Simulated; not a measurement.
# Timings for GeCl2: PBE and r²SCAN

The system is a crystal of composition GeCl2. A run at the r²SCAN level (6 atoms, 6×6×4 k mesh) took 87 s, on 1 thread of an Arm Neoverse N1. Every run below took under five minutes.

Cell: 6 atoms, space group C2/c, edges of 7.305, 7.305 and 6.680 Å, angles of 111.1°, 111.1° and 39.4°, 34.85 Å³ per atom. Single points, computed with an electronic-structure code. Settings: a 6×6×4 k mesh; no spin polarisation. Each one ran with 1 thread of an Arm Neoverse N1.

| Method | Basis | Gap (eV) | Pressure (GPa) | Largest force (eV/Å) | Wall time | Notes |
| --- | --- | --- | --- | --- | --- | --- |
| PBE | PAW, 420 eV | 3.07 | – | – | 38 s | started from an earlier run; also analysis of states |
| r²SCAN | PAW, 500 eV | 3.41 | −1.0 | 0.246 | 87 s | also forces and stress |

No cost ratio is given, since the runs differ in settings.

The r²SCAN run was launched with `dft run input.yaml --threads 1 --pin off --max-ram 2560MiB --backend cpu --events-out ev --progress --plain --runs-dir out`.

Each time is the wall time of a single run on a shared host, where other jobs can slow it. The program was a development build of December 2026, and later builds may differ in speed. Gaps are read on the k mesh, which can miss the band edges. Results belong to these settings; their convergence is not shown here.
